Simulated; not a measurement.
# Timings for MoSCl3F: LDA, CCSD(T) and more

MoSCl3F (SMILES [F][Mo](=[S])([Cl])([Cl])[Cl]) has 6 atoms, and is taken here as neutral and with spin multiplicity 1. A run at the CCSD(T)/def2-TZVPP level (255 basis functions) took 1.7 min, on 4 threads of an Intel Xeon 6975P-C (Granite Rapids). Every run below took under five minutes.

Neighbour distances: Mo–Cl 2.27 Å, Mo–S 2.06 Å, Mo–F 1.85 Å. Single points, run with an electronic-structure code. Settings: core potential. Each one ran with 4 threads of an Intel Xeon 6975P-C (Granite Rapids).

| Method | Basis | Energy (hartree) | Correlation energy (hartree) | HOMO–LUMO gap (eV) | Dipole (D) | Wall time | Notes |
| --- | --- | --- | --- | --- | --- | --- | --- |
| LDA | def2-TZVPP (255 functions) | −1940.64004 | – | 2.01 | – | 1.2 s |  |
| revPBE-D4 | def2-TZVPP (255 functions) | −1946.90774 | – | 2.08 | – | 1.9 s |  |
| B97M-V | def2-TZVPP (255 functions) | −1946.68589 | – | 2.40 | – | 4.7 s |  |
| r²SCAN-D4 | def2-TZVPP (255 functions) | −1947.06969 | – | 2.31 | 1.40 | 3.8 s | also forces |
| HSE06-D4 | def2-TZVPP (255 functions) | −1946.43208 | – | 3.18 | – | 3.6 s |  |
| PBE0-D4 | def2-TZVPP (255 functions) | −1946.46618 | – | 3.95 | – | 3.1 s |  |
| r²SCAN0-D4 | def2-TZVPP (255 functions) | −1946.95200 | – | 4.15 | – | 4.8 s |  |
| B2PLYP | def2-TZVPP (255 functions) | −1946.52330 | – | – | – | 6.5 s | 21 frozen orbitals |
| MP2 | def2-QZVPP (418 functions) | −1945.04759 | −1.78090 | – | – | 21 s | 21 frozen orbitals |
| RPA@PBE | def2-TZVPP (255 functions) | −1945.48842 | −2.39324 | – | – | 5.5 s | 21 frozen orbitals |
| CCSD(T) | def2-TZVPP (255 functions) | −1944.89420 | −1.68847 | – | – | 1.7 min | 21 frozen orbitals |

At the same numerical settings on the same kind of machine, B2PLYP/def2-TZVPP took about 5.2 times as long as LDA/def2-TZVPP, RPA@PBE/def2-TZVPP about 4.4 times and CCSD(T)/def2-TZVPP about 83 times. No ratio to LDA/def2-TZVPP is drawn for r²SCAN-D4/def2-TZVPP or MP2/def2-QZVPP, since the runs differ in settings.

The CCSD(T)/def2-TZVPP run was launched with `dft run in.yaml --threads 4 --pin off --events-out ev --progress --plain --max-ram 11315MiB`.

Times are wall-clock times, each measured once on a shared host, where other jobs can slow it. The times of the program are those of a development build of December 2026. Unless noted, its times include a search for a lower state from other starts. Results belong to these settings; their convergence is not shown here.
